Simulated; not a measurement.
# CGeN: results and run times by method

CGeN has 3 atoms, and is taken here as neutral and with spin multiplicity 4, which need not be its ground state. A run at the CCSDT(Q)/cc-pVTZ level (103 basis functions) finished in 54 s, on one NVIDIA H100 GPU and 2 threads of an AMD EPYC 7R13 (Zen 3).

Neighbour distances: Ge–N 1.86 Å, C–N 1.18 Å. Single points, computed with an electronic-structure code.

| Method | Basis | Energy (hartree) | Correlation energy (hartree) | Wall time | Hardware | Notes |
| --- | --- | --- | --- | --- | --- | --- |
| PBE | cc-pVTZ (103 functions) | −2169.32482 | – | 5.5 s | 1 × NVIDIA H100 + 2 threads, AMD EPYC 7R13 (Zen 3) | unrestricted |
| B97M-V | cc-pVTZ (103 functions) | −2169.33707 | – | 2.5 s | 1 × NVIDIA H100 + 2 threads, AMD EPYC 7R13 (Zen 3) | unrestricted |
| r²SCAN | cc-pVTZ (103 functions) | −2169.68298 | – | 6.0 s | 1 × NVIDIA H100 + 2 threads, AMD EPYC 7R13 (Zen 3) | unrestricted |
| HF | cc-pVTZ (103 functions) | −2167.62271 | – | 6.5 s | 1 thread, AMD EPYC 7R13 (Zen 3) | unrestricted |
| B3LYP | cc-pVTZ (103 functions) | −2169.78251 | – | 3.1 s | 1 × NVIDIA H100 + 2 threads, AMD EPYC 7R13 (Zen 3) | unrestricted |
| PBE0 | cc-pVTZ (103 functions) | −2169.36195 | – | 3.1 s | 1 × NVIDIA H100 + 2 threads, AMD EPYC 7R13 (Zen 3) | unrestricted |
| ωB97M-V | cc-pVTZ (103 functions) | −2169.58899 | – | 5.5 s | 1 × NVIDIA H100 + 2 threads, AMD EPYC 7R13 (Zen 3) | unrestricted |
| B2PLYP | cc-pVTZ (103 functions) | −2169.25084 | – | 2.5 s | 1 × NVIDIA H100 + 2 threads, AMD EPYC 7R13 (Zen 3) | 16 frozen orbitals; unrestricted |
| MP2 | cc-pVDZ (55 functions) | −2167.81992 | −0.29863 | 6.5 s | 1 thread, Arm Neoverse V1 | 16 frozen orbitals; restricted open-shell |
| RPA@PBE | cc-pVTZ (103 functions) | −2168.19982 | −0.67296 | 3.2 s | 1 × NVIDIA H100 + 2 threads, AMD EPYC 7R13 (Zen 3) | 16 frozen orbitals; unrestricted |
| CCSD(T) | cc-pVTZ (103 functions) | −2168.02312 | −0.40038 | 24 s | 1 × NVIDIA H100 + 2 threads, AMD EPYC 7R13 (Zen 3) | 16 frozen orbitals; unrestricted |
| CCSDT(Q) | cc-pVTZ (103 functions) | −2168.02948 | −0.40674 | 54 s | 1 × NVIDIA H100 + 2 threads, AMD EPYC 7R13 (Zen 3) | 16 frozen orbitals; unrestricted |

No ratio to PBE/cc-pVTZ is drawn for the higher levels, because of different hardware or settings or searches for a lower state. CCSDT(Q)/cc-pVTZ lies 6.36 millihartree below CCSD(T)/cc-pVTZ. The T1 diagnostic reaches 0.079, so coupled cluster is less dependable here than usual.

The CCSDT(Q)/cc-pVTZ run was launched with `dft run in.yaml --threads 2 --pin off --events-out ev --progress --plain --max-ram 15360MiB --backend cuda --devices 0, --max-vram 18GiB`.

Each time is the wall time of a single run on a shared host, where other jobs can slow it. Other jobs may have used the GPU too. The times of the program are those of a development build of December 2026. Unless noted, its times include a search for a lower state from other starts. The results hold for the settings shown, and need not be converged.
